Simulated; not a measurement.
# How long does PBE0 take for CH2OSSn?

CH2OSSn (SMILES C1[O][Sn-]=[S+]1) has 6 atoms, and is taken here as neutral and with spin multiplicity 3, which need not be its ground state. A run at the PBE0/def2-TZVPD level (197 basis functions) finished in 1.7 min, on 2 threads of an Intel Xeon at 2.5 GHz (Skylake/Cascade Lake). Every run below took under five minutes.

Neighbour distances include: Sn–S 2.46 Å, Sn–O 2.05 Å, C–S 1.88 Å, C–O 1.38 Å. Single point, run with an electronic-structure code. Settings: def2-TZVPD (197 functions); unrestricted; core potential. PBE0 took 1.7 min on 2 threads of an Intel Xeon at 2.5 GHz (Skylake/Cascade Lake). Result: energy −726.76548 hartree.

Another geometry was used too. Neighbour distances include: Sn–S 2.42 Å, Sn–O 2.09 Å, C–S 1.86 Å, C–O 1.38 Å. Single point, computed with an electronic-structure code. Settings: def2-SVP (82 functions); unrestricted; no search from other starts; core potential. r²SCAN-D4 took 6.0 s on 2 threads of an Intel Xeon at 2.5 GHz (Skylake/Cascade Lake). Result: energy −726.73072 hartree.

The PBE0/def2-TZVPD run was launched with `dft run input.yaml --threads 2 --pin off --max-ram 4350MiB --events-out events.jsonl --progress --plain --runs-dir runs`.

Times are wall-clock times, each measured once on a shared host, where other jobs can slow it. The program was a development build of December 2026, and later builds may differ in speed. Unless noted, its times include a search for a lower state from other starts. Results belong to these settings; their convergence is not shown here.
